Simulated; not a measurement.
# Si3NH8Cl at 2 levels of theory: results, times and hardware

Si3NH8Cl has 13 atoms, and is taken here as neutral and with spin multiplicity 1. A run at the r²SCAN-D4/def2-SVP level (126 basis functions) took 2.6 s, on 2 threads of an Intel Xeon Platinum 8259CL (Cascade Lake). Every run below took under ten seconds.

Neighbour distances include: Si–Cl 2.12 Å, Si–Si 2.29 Å, Si–N 1.76 Å, Si–H 1.46 to 1.48 Å. No bond of normal length joins Si2H3Cl and SiNH5, which come within 2.41 Å. Single points, computed with an electronic-structure code. Each run used 2 threads of an Intel Xeon Platinum 8259CL (Cascade Lake).

| Method | Basis | Energy (hartree) | HOMO–LUMO gap (eV) | Wall time | Notes |
| --- | --- | --- | --- | --- | --- |
| r²SCAN-D4 | def2-SVP (126 functions) | −1387.65437 | 2.87 | 2.6 s | no search from other starts |
| HF | STO-3G (49 functions) | −1369.82346 | – | 0.42 s |  |

No ratio is drawn from the two times, since the runs differ in settings.

The r²SCAN-D4/def2-SVP run was launched with `dft run input.yaml --threads 2 --pin off --max-ram 4350MiB --events-out events.jsonl --progress --plain --runs-dir runs`.

Times are wall-clock times, each measured once on a shared host, where other jobs can slow it. The times of the program are those of a development build of December 2026. Unless noted, its times include a search for a lower state from other starts. Results belong to these settings; their convergence is not shown here.
